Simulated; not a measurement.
# CH3SSe: results and run times by method

CH3SSe has 6 atoms, and is taken here with a charge of −1 and with spin multiplicity 1. A run at the CCSD(T)/def2-TZVPPD level (196 basis functions) took 78 s, on 2 threads of an AMD EPYC 7R13 (Zen 3). Every run below took under five minutes.

Neighbour distances: Se–S 2.20 Å, C–Se 1.86 Å, Se–H 1.48 Å, C–H 1.09 Å. Single points, computed with an electronic-structure code. Settings: def2-TZVPPD (196 functions). Each one ran with 2 threads of an AMD EPYC 7R13 (Zen 3).
- PBE-D4: 2.7 s; energy −2839.08613 hartree
- r²SCAN-D4: 5.5 s; energy −2839.59887 hartree
- B3LYP-D4: 3.7 s; energy −2839.72644 hartree
- PBE0-D4: 3.3 s; energy −2839.19146 hartree, HOMO–LUMO gap 4.21 eV
- ωB97M-V: 9.5 s; energy −2839.47378 hartree
- CCSD(T) (15 frozen orbitals): 78 s; energy −2837.66504 hartree, correlation energy −0.71185 hartree

At the same numerical settings on the same kind of machine, r²SCAN-D4 took about 2.1 times as long as PBE-D4, ωB97M-V about 3.6 times and CCSD(T) about 29 times.

The CCSD(T) run was launched with `dft run in.yaml --threads 2 --pin off --events-out ev --progress --plain --max-ram 4352MiB`.

Times are wall-clock times, each measured once on a shared host, where other jobs can slow it. The program was a development build of December 2026, and later builds may differ in speed. Unless noted, its times include a search for a lower state from other starts. Results belong to these settings; their convergence is not shown here.
